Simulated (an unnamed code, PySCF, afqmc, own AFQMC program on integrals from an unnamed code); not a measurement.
# The cost of calculations on AlHF

AlHF has 3 atoms, and is taken here as neutral and with spin multiplicity 2.

Neighbour distances: Al–F 1.66 Å, Al–H 1.61 Å. Single points, run with the unnamed code.

| Method | Basis | Energy (hartree) | Correlation energy (hartree) | Dipole (D) | Wall time | Hardware | Notes |
| --- | --- | --- | --- | --- | --- | --- | --- |
| PBE | cc-pVDZ (37 functions) | −342.64949 | – | – | 0.52 s | 1 thread, AMD EPYC 7R13 (Zen 3) | unrestricted |
| r²SCAN | cc-pVDZ (37 functions) | −342.81771 | – | 1.56 | 1.4 s | 1 thread, AMD EPYC 7R13 (Zen 3) | unrestricted; also forces |
| HF | cc-pVDZ (37 functions) | −341.97078 | – | – | 0.21 s | 1 thread, AMD EPYC 7R13 (Zen 3) | unrestricted |
| B3LYP | cc-pVDZ (37 functions) | −342.90823 | – | – | 0.76 s | 1 thread, AMD EPYC 7R13 (Zen 3) | unrestricted |
| PBE0 | cc-pVDZ (37 functions) | −342.67453 | – | 1.65 | 0.88 s | 1 thread, AMD EPYC 7R13 (Zen 3) | unrestricted; also forces |
| r²SCAN0 | cc-pVDZ (37 functions) | −342.80096 | – | – | 1.5 s | 1 thread, AMD EPYC 7R13 (Zen 3) | unrestricted |
| B2PLYP | cc-pVDZ (37 functions) | −342.69547 | – | – | 0.91 s | 1 thread, AMD EPYC 7R13 (Zen 3) | 6 frozen orbitals; unrestricted |
| RPA@PBE | cc-pVDZ (37 functions) | −342.33297 | −0.38421 | – | 0.82 s | 1 thread, AMD EPYC 7R13 (Zen 3) | 6 frozen orbitals; unrestricted |
| CCSD(T) | cc-pVDZ (37 functions) | −342.22305 | −0.25227 | – | 1.9 s | 1 thread, AMD EPYC 7R13 (Zen 3) | 6 frozen orbitals; unrestricted; also forces |
| CCSD(T) | def2-QZVPP (157 functions) | −342.39930 | −0.35878 | – | 15 s | 4 threads, Arm Neoverse N1 | 6 frozen orbitals; unrestricted |
| CCSDT(Q) | cc-pVDZ (37 functions) | −342.22403 | −0.25324 | – | 12 s | 1 thread, AMD EPYC 7R13 (Zen 3) | 6 frozen orbitals; unrestricted |
| CCSDTQ | cc-pVDZ (37 functions) | −342.22397 | −0.25319 | – | 45 s | 1 × NVIDIA H100 + 2 threads, AMD EPYC 7R13 (Zen 3) | 6 frozen orbitals; unrestricted |
| full CI | 6-31G (24 functions) | −342.06961 | – | – | 22 s | 1 × NVIDIA H100 + 2 threads, AMD EPYC 7R13 (Zen 3) | 6 frozen orbitals; restricted open-shell |

No ratio to PBE/cc-pVDZ is drawn for the higher levels, because of different hardware or settings or searches for a lower state. CCSDTQ/cc-pVDZ lies 0.92 millihartree below CCSD(T)/cc-pVDZ.

Another geometry was used too. Neighbour distances: Al–F 1.67 Å, Al–H 1.61 Å. Single point, computed with afqmc (an in-house AFQMC program). Settings: def2-TZVP (74 functions); unrestricted; 11 correlated electrons; integrals made beforehand. AFQMC/HF (phaseless, with the HF trial state; statistical error 0.95 millihartree) result: energy −342.35759 hartree.

Neighbour distances: Al–F 1.66 Å, Al–H 1.61 Å. Single points, run with PySCF 2.14.0. Settings: STO-3G (15 functions); unrestricted. Each run used 1 thread of an Arm Neoverse N1.

| Method | Energy (hartree) | Correlation energy (hartree) | Dipole (D) | Notes |
| --- | --- | --- | --- | --- |
| PBE | −338.19394 | – | 1.20 |  |
| r²SCAN | −338.39029 | – | 1.40 |  |
| PBE0 | −338.24658 | – | 1.42 |  |
| B2PLYP | −338.20090 | – | – | 6 frozen orbitals |
| MP2 | −337.62657 | −0.03815 | – | 6 frozen orbitals |
| CISD | −337.63942 | −0.05099 | – | 6 frozen orbitals |
| CCSD(T) | −337.64336 | −0.05494 | – | 6 frozen orbitals |
| CCSDT | −337.64387 | −0.05545 | – | 6 frozen orbitals |

CCSDT lies 0.51 millihartree below CCSD(T).

Neighbour distances at the start: Al–F 1.80 Å, Al–H 1.63 Å. Geometry optimisation, run with the unnamed code. Settings: def2-SVP (37 functions); unrestricted. PBE0 took 8.0 s on one NVIDIA H100 GPU and 1 thread of an AMD EPYC 7R13 (Zen 3). Result: energy −342.51697 hartree, dipole 1.60 D.

The AFQMC/HF/def2-TZVP run was launched with `afqmc ham --method phaseless --trial hf --walkers 3400 --populations 20 --least-time 40 --time-step 0.005 --steps-per-block 20 --equilibration-blocks 112 --max-blocks 4000 --target-error 0.001 --factor-cut 1e-05 --start spin_pure --seed 4478 --taylor-order 6`.

Times are wall-clock times, each measured once on a shared host, where other jobs can slow it. Other jobs may have used the GPU too. The times of the unnamed code are those of a development build of December 2026. Unless noted, its times include a search for a lower state from other starts. Results belong to these settings; their convergence is not shown here.
